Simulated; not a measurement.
# CH6FGeN at 12 levels of theory: results, times and hardware

CH6FGeN has 10 atoms, and is taken here as neutral and with spin multiplicity 1. A run at the CCSD(T)/def2-TZVPP level (225 basis functions) needed 2.4 min, on 4 threads of an Arm Neoverse V1. Every run below took under five minutes.

Neighbour distances include: Ge–F 1.75 Å, Ge–N 1.81 Å, C–N 1.45 Å, Ge–H 1.53 Å. The geometry need not be a minimum. Single points, computed with an electronic-structure code. Each run used 4 threads of an Arm Neoverse V1.

| Method | Basis | Energy (hartree) | Correlation energy (hartree) | HOMO–LUMO gap (eV) | Wall time | Notes |
| --- | --- | --- | --- | --- | --- | --- |
| BLYP-D4 | def2-TZVPP (225 functions) | −2273.45213 | – | – | 1.8 s |  |
| PBE-D4 | def2-TZVPP (225 functions) | −2272.90395 | – | – | 1.7 s |  |
| B97M-V | def2-TZVPP (225 functions) | −2273.00563 | – | – | 8.0 s |  |
| r²SCAN-D4 | def2-TZVPP (225 functions) | −2273.33208 | – | – | 3.8 s |  |
| HF | STO-3G (39 functions) | −2244.45238 | – | – | 0.15 s |  |
| B3LYP-D4 | def2-TZVPP (225 functions) | −2273.50120 | – | – | 2.2 s |  |
| PBE0-D4 | def2-TZVPP (225 functions) | −2272.96987 | – | 7.88 | 2.5 s |  |
| ωB97M-V | def2-TZVPP (225 functions) | −2273.24505 | – | – | 7.5 s |  |
| PBE-QIDH | def2-TZVPP (225 functions) | −2272.61748 | – | – | 4.9 s | 12 frozen orbitals |
| MP2 | def2-QZVPP (440 functions) | −2272.01042 | −1.21430 | – | 20 s | 12 frozen orbitals |
| RPA@PBE | def2-TZVPP (225 functions) | −2272.10497 | −1.42656 | – | 4.4 s | 12 frozen orbitals |
| CCSD(T) | def2-TZVPP (225 functions) | −2271.70021 | −0.95627 | – | 2.4 min | 12 frozen orbitals |

On like hardware and at like settings, PBE-QIDH/def2-TZVPP took about 2.8 times as long as PBE-D4/def2-TZVPP, RPA@PBE/def2-TZVPP about 2.5 times and CCSD(T)/def2-TZVPP about 85 times. No ratio to PBE-D4/def2-TZVPP is drawn for MP2/def2-QZVPP, since the runs differ in settings.

The CCSD(T)/def2-TZVPP run was launched with `dft run in.yaml --threads 4 --pin off --events-out ev --progress --plain --max-ram 9574MiB`.

Times are wall-clock times, each measured once on a shared host, where other jobs can slow it. The times of the program are those of a development build of December 2026. Unless noted, its times include a search for a lower state from other starts. The results hold for the settings shown, and need not be converged.
